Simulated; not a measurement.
# The cost of calculations on COSi

COSi has 3 atoms, and is taken here as neutral and with spin multiplicity 3, which need not be its ground state. A run at the CCSD(T)/def2-QZVPP level (184 basis functions) finished in 50 s, on 4 threads of an Arm Neoverse V1. Every run below took under a minute.

Neighbour distances: Si–O 1.51 Å, Si–C 1.83 Å. Single points, run with an electronic-structure code.

| Method | Basis | Energy (hartree) | Correlation energy (hartree) | Wall time | Hardware | Notes |
| --- | --- | --- | --- | --- | --- | --- |
| PBE | cc-pVDZ (46 functions) | −402.36016 | – | 1.1 s | 1 thread, Arm Neoverse V1 | unrestricted |
| r²SCAN | cc-pVDZ (46 functions) | −402.54542 | – | 2.7 s | 1 thread, Arm Neoverse V1 | unrestricted |
| HF | cc-pVDZ (46 functions) | −401.48347 | – | 0.90 s | 1 thread, Arm Neoverse V1 | unrestricted |
| B3LYP | cc-pVDZ (46 functions) | −402.64177 | – | 1.5 s | 1 thread, Arm Neoverse V1 | unrestricted |
| PBE0 | cc-pVDZ (46 functions) | −402.37314 | – | 1.5 s | 1 thread, Arm Neoverse V1 | unrestricted |
| ωB97M-V | cc-pVDZ (46 functions) | −402.57618 | – | 6.5 s | 1 thread, Arm Neoverse V1 | unrestricted |
| B2PLYP | cc-pVDZ (46 functions) | −402.40355 | – | 2.4 s | 1 thread, Arm Neoverse V1 | 7 frozen orbitals; unrestricted |
| MP2 | cc-pVDZ (46 functions) | −401.84257 | −0.35910 | 1.2 s | 1 thread, Arm Neoverse V1 | 7 frozen orbitals; unrestricted |
| RPA@PBE | cc-pVDZ (46 functions) | −402.03383 | −0.59244 | 2.1 s | 1 thread, Arm Neoverse V1 | 7 frozen orbitals; unrestricted |
| SC-NEVPT2(4,5) | 6-31G (31 functions) | −401.61242 | – | 1.8 s | 1 thread, Arm Neoverse V1 | restricted open-shell |
| CCSD(T) | cc-pVDZ (46 functions) | −401.87855 | −0.39509 | 6.0 s | 1 thread, Arm Neoverse V1 | 7 frozen orbitals; unrestricted |
| CCSD(T) | def2-TZVPP (104 functions) | −402.02653 | −0.48154 | 15 s | 1 × NVIDIA H100 + 2 threads, AMD EPYC 7R13 (Zen 3) | 7 frozen orbitals; unrestricted |
| CCSD(T) | def2-QZVPP (184 functions) | −402.07069 | −0.51205 | 50 s | 4 threads, Arm Neoverse V1 | 7 frozen orbitals; unrestricted |
| CCSDT(Q) | cc-pVDZ (46 functions) | −401.88338 | −0.39991 | 49 s | 1 thread, Arm Neoverse V1 | 7 frozen orbitals; unrestricted |

No ratio to PBE/cc-pVDZ is drawn for the higher levels, because of different hardware or settings or searches for a lower state. CCSDT(Q)/cc-pVDZ lies 4.83 millihartree below CCSD(T)/cc-pVDZ.

The CCSD(T)/def2-QZVPP run was launched with `dft run in.yaml --threads 4 --pin off --events-out ev --progress --plain --max-ram 9574MiB`.

Each time is the wall time of a single run on a host shared with other jobs, which makes it rough. Other jobs may have used the GPU too. The program was a development build of December 2026, and later builds may differ in speed. Unless noted, its times include a search for a lower state from other starts. Results belong to these settings; their convergence is not shown here.
